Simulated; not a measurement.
Timings for Li5H6: PBE, CCSD(T) and more

Li5H6 has 11 atoms, and is taken here as neutral and with spin multiplicity 2. A run at the CCSD(T)/def2-TZVPP level (179 basis functions) took 4.8 min, on 4 threads of an Arm Neoverse V2, building on an earlier run. Every run below took under five minutes.

Neighbour distances: Li–Li 2.47 to 2.99 Å, Li–H 1.69 to 1.85 Å, H–H 0.75 Å. No bond of normal length joins Li5H4 and H2, which come within 2.07 Å. Single points, run with an electronic-structure code. Settings: unrestricted; no search from other starts; started from an earlier run. Hardware for each run: 4 threads of an Arm Neoverse V2.

Method      Basis                       Energy (hartree)  Correlation energy (hartree)  Dipole (D)  Wall time  Notes
PBE-D4      def2-TZVP (106 functions)   −41.07170         –                             0.97        1.2 s      also forces
r²SCAN-D4   def2-TZVP (106 functions)   −41.17346         –                             –           2.1 s
PBE0-D4     def2-TZVP (106 functions)   −41.10125         –                             –           1.4 s
r²SCAN0-D4  def2-TZVP (106 functions)   −41.17134         –                             –           2.1 s
PBE-QIDH    def2-TZVP (106 functions)   −41.10294         –                             –           1.5 s      no frozen orbitals
CCSD(T)     def2-TZVPP (179 functions)  −41.12021         −0.37971                      –           4.8 min    no frozen orbitals

No ratio to PBE-D4/def2-TZVP is drawn for the higher levels, since the runs differ in settings.

The CCSD(T)/def2-TZVPP run was launched with:
    dft run in.yaml --threads 4 --pin off --events-out ev --progress --plain --max-ram 3916MiB

Times are wall-clock times, each measured once on a host shared with other jobs, which makes it rough. The program was a development build of December 2026, and later builds may differ in speed. Results belong to these settings; their convergence is not shown here.
